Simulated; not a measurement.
# What PBE and CCSD(T) cost for C2H7F

C2H7F (SMILES CC.F) has 10 atoms, and is taken here as neutral and with spin multiplicity 1. A run at the CCSD(T)/def2-TZVPPD level (233 basis functions) finished in 44 s, on 4 threads of an Arm Neoverse V2. Every run below took under a minute.

Neighbour distances: C–C 1.52 Å, F–H 0.92 Å, C–H 1.09 to 1.10 Å. No bond of normal length joins HF and C2H6, which come within 1.97 Å. Single points, computed with an electronic-structure code. Each run used 4 threads of an Arm Neoverse V2.

| Method | Basis | Energy (hartree) | Correlation energy (hartree) | Wall time | Notes |
| --- | --- | --- | --- | --- | --- |
| PBE-D4 | def2-TZVPPD (233 functions) | −180.13577 | – | 1.1 s |  |
| revPBE-D4 | def2-TZVPPD (233 functions) | −180.30553 | – | 1.1 s |  |
| B97M-V | def2-TZVPPD (233 functions) | −180.31244 | – | 4.4 s |  |
| r²SCAN-D4 | def2-TZVPPD (233 functions) | −180.25334 | – | 2.0 s |  |
| HF | STO-3G (22 functions) | −176.87283 | – | 0.10 s |  |
| B3LYP-D4 | def2-TZVPPD (233 functions) | −180.36852 | – | 1.6 s |  |
| HSE06-D4 | def2-TZVPPD (233 functions) | −180.14394 | – | 1.6 s |  |
| ωB97M-V | def2-TZVPPD (233 functions) | −180.26128 | – | 4.0 s |  |
| B2PLYP | def2-TZVPPD (233 functions) | −180.21645 | – | 2.7 s | 3 frozen orbitals |
| MP2 | def2-QZVPPD (423 functions) | −180.02821 | −0.69268 | 11 s | 3 frozen orbitals |
| CCSD(T) | def2-TZVPPD (233 functions) | −180.02815 | −0.70061 | 44 s | 3 frozen orbitals |

On like hardware and at like settings, ωB97M-V/def2-TZVPPD took about 3.5 times as long as PBE-D4/def2-TZVPPD, B2PLYP/def2-TZVPPD about 2.4 times and CCSD(T)/def2-TZVPPD about 38 times. No ratio to PBE-D4/def2-TZVPPD is drawn for MP2/def2-QZVPPD, since the runs differ in settings.

The CCSD(T)/def2-TZVPPD run was launched with `dft run in.yaml --threads 4 --pin off --events-out ev --progress --plain --max-ram 9574MiB`.

Times are wall-clock times, each measured once on a host shared with other jobs, which makes it rough. The times of the program are those of a development build of December 2026. Unless noted, its times include a search for a lower state from other starts. The results hold for the settings shown, and need not be converged.
